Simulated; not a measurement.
Timings for C2H6GaNSi: PBE, CCSD(T) and more

C2H6GaNSi (SMILES N[C]1=C[SiH2][GaH]1) has 11 atoms, and is taken here as neutral and with spin multiplicity 1. A run at the CCSD(T)/def2-TZVPP level (267 basis functions) needed 4.4 min, on 4 threads of an Arm Neoverse V1. Every run below took under five minutes.

Neighbour distances include: Ga–Si 2.38 Å, Ga–C 1.99 Å, Si–C 1.86 Å, C–N 1.35 Å. Single points, computed with an electronic-structure code. Each one ran with 4 threads of an Arm Neoverse V1.

Method     Basis                       Energy (hartree)  Correlation energy (hartree)  HOMO–LUMO gap (eV)  Dipole (D)  Wall time  Notes
PBE-D4     def2-TZVPP (267 functions)  −2348.34100       –                             2.77                2.94        3.3 s      also forces
r²SCAN-D4  def2-TZVPP (267 functions)  −2348.82941       –                             3.11                2.90        7.0 s      also forces
B3LYP-D4   def2-TZVPP (267 functions)  −2349.03313       –                             4.10                2.72        7.5 s      also forces
PBE0-D4    def2-TZVPP (267 functions)  −2348.41725       –                             4.54                –           4.4 s
ωB97X-V    def2-TZVPP (267 functions)  −2348.67616       –                             8.59                –           11 s
B2PLYP     def2-TZVPP (267 functions)  −2348.33779       –                             –                   –           8.0 s      17 frozen orbitals
MP2        def2-QZVPP (510 functions)  −2347.09593       −1.16673                      –                   –           34 s       17 frozen orbitals
CCSD(T)    def2-TZVPP (267 functions)  −2346.82287       −0.94843                      –                   –           4.4 min    17 frozen orbitals

With matching settings and hardware, r²SCAN-D4/def2-TZVPP took about 2.1 times as long as PBE-D4/def2-TZVPP, and B3LYP-D4/def2-TZVPP about 2.3 times. No ratio to PBE-D4/def2-TZVPP is drawn for the other higher levels, since the runs differ in settings.

The CCSD(T)/def2-TZVPP run was launched with:
    dft run in.yaml --threads 4 --pin off --events-out ev --progress --plain --max-ram 10444MiB

Times are wall-clock times, each measured once on a host shared with other jobs, which makes it rough. The times of the program are those of a development build of December 2026. Unless noted, its times include a search for a lower state from other starts. Results belong to these settings; their convergence is not shown here.
